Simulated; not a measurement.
# CH7GeNS at 11 levels of theory: results, times and hardware

CH7GeNS (SMILES N[CH](S)[GeH3]) has 11 atoms, and is taken here as neutral and with spin multiplicity 1. A run at the CCSD(T)/def2-TZVPP level (250 basis functions) took 3.5 min, on 4 threads of an Arm Neoverse V1. Every run below took under five minutes.

Neighbour distances include: Ge–C 1.98 Å, C–S 1.82 Å, C–N 1.45 Å, Ge–H 1.54 Å. Single points, computed with an electronic-structure code. Hardware for each run: 4 threads of an Arm Neoverse V1.

| Method | Basis | Energy (hartree) | Correlation energy (hartree) | HOMO–LUMO gap (eV) | Dipole (D) | Wall time | Notes |
| --- | --- | --- | --- | --- | --- | --- | --- |
| LDA | def2-TZVPP (250 functions) | −2566.90948 | – | 4.25 | – | 1.5 s |  |
| BLYP-D4 | def2-TZVPP (250 functions) | −2572.31291 | – | 4.34 | – | 2.3 s |  |
| B97M-V | def2-TZVPP (250 functions) | −2571.79523 | – | 4.89 | – | 11 s |  |
| r²SCAN | def2-TZVPP (250 functions) | −2572.19809 | – | – | 1.96 | 5.5 s | also forces |
| CAM-B3LYP-D4 | def2-TZVPP (250 functions) | −2572.38031 | – | 8.74 | – | 4.2 s |  |
| HSE06-D4 | def2-TZVPP (250 functions) | −2571.77077 | – | 5.68 | – | 3.9 s |  |
| PBE0-D4 | def2-TZVPP (250 functions) | −2571.78389 | – | 6.45 | – | 3.6 s |  |
| PBE-QIDH | def2-TZVPP (250 functions) | −2571.35175 | – | – | – | 6.5 s | 16 frozen orbitals |
| MP2 | def2-QZVPP (483 functions) | −2570.51376 | −1.14324 | – | – | 28 s | 16 frozen orbitals |
| RPA@PBE | def2-TZVPP (250 functions) | −2570.62631 | −1.37842 | – | – | 6.0 s | 16 frozen orbitals |
| CCSD(T) | def2-TZVPP (250 functions) | −2570.22795 | −0.91578 | – | – | 3.5 min | 16 frozen orbitals |

At the same numerical settings on the same kind of machine, PBE-QIDH/def2-TZVPP took about 4.3 times as long as LDA/def2-TZVPP, RPA@PBE/def2-TZVPP about 4.0 times and CCSD(T)/def2-TZVPP about 140 times. No ratio to LDA/def2-TZVPP is drawn for r²SCAN/def2-TZVPP or MP2/def2-QZVPP, since the runs differ in settings.

The CCSD(T)/def2-TZVPP run was launched with `dft run in.yaml --threads 4 --pin off --events-out ev --progress --plain --max-ram 10444MiB`.

Each time is the wall time of a single run on a shared host, where other jobs can slow it. The times of the program are those of a development build of December 2026. Unless noted, its times include a search for a lower state from other starts. The results hold for the settings shown, and need not be converged.
